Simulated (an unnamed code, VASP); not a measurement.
LaHg at 2 levels of theory: results, times and hardware

The system is a periodic cell of composition LaHg. A run at the r²SCAN level (32 atoms, 3×3×3 k mesh) needed 24 s in the unnamed code, on 8 threads of an Arm Neoverse V2.

Cell: 32 atoms, space group Pm-3m, edges of 11.025 Å, angles of 60°, 29.61 Å³ per atom. Single point with forces and stress, run with the unnamed code. Settings: plane waves to 500 eV with PAW; a 3×3×3 k mesh; no spin polarisation. r²SCAN took 24 s on 8 threads of an Arm Neoverse V2. Result: no gap, pressure 0.0 GPa.

Another cell: 32 atoms, space group Pm-3m, edges of 10.863 Å, angles of 60°, 28.32 Å³ per atom. Single point, computed with VASP 6.6.1. Settings: plane waves to 500 eV with PAW (Hg, La); a 3×3×3 k mesh; no spin polarisation; PBEsol. Result: no gap, pressure −0.3 GPa.

The r²SCAN run was launched with:
    dft run input.yaml --threads 8 --pin off --max-ram 14336MiB --backend cpu --events-out ev --progress --plain --runs-dir out

Times are wall-clock times, each measured once on a shared host, where other jobs can slow it. The times of the unnamed code are those of a development build of December 2026. The results hold for the settings shown, and need not be converged.
